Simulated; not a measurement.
In5H9O12 at 3 levels of theory: results, times and hardware

In5H9O12 has 26 atoms, and is taken here with a charge of +1 and with spin multiplicity 2. A run at the PBE0-D4/def2-TZVP level (676 basis functions) took 11 s, on one NVIDIA H100 GPU and 2 threads of an AMD EPYC 7R13 (Zen 3). Every run below took under a minute.

Neighbour distances: In–In 3.26 to 3.53 Å, In–O 2.00 to 2.55 Å, O–O 1.48 Å, O–H 0.98 to 1.01 Å. Single points, computed with an electronic-structure code. Settings: def2-TZVP (676 functions); unrestricted; no search from other starts; density fitting; core potential. Each one ran with one NVIDIA H100 GPU and 2 threads of an AMD EPYC 7R13 (Zen 3).

Method   Energy (hartree)  Wall time  Notes
PBE-D4   −1858.35916       15 s       started from an earlier run
B97M-V   −1858.96842       19 s       started from an earlier run
PBE0-D4  −1858.26830       11 s

No ratio to PBE-D4 is drawn for B97M-V or PBE0-D4, because of different settings or a start from an earlier run.

The PBE0-D4 run was launched with:
    dft run in.yaml --threads 2 --pin off --events-out ev --progress --plain --max-ram 22528MiB --backend cuda --devices 0, --max-vram 18GiB

Times are wall-clock times, each measured once on a host shared with other jobs, which makes it rough. Other jobs may have used the GPU too. The program was a development build of December 2026, and later builds may differ in speed. Results belong to these settings; their convergence is not shown here.
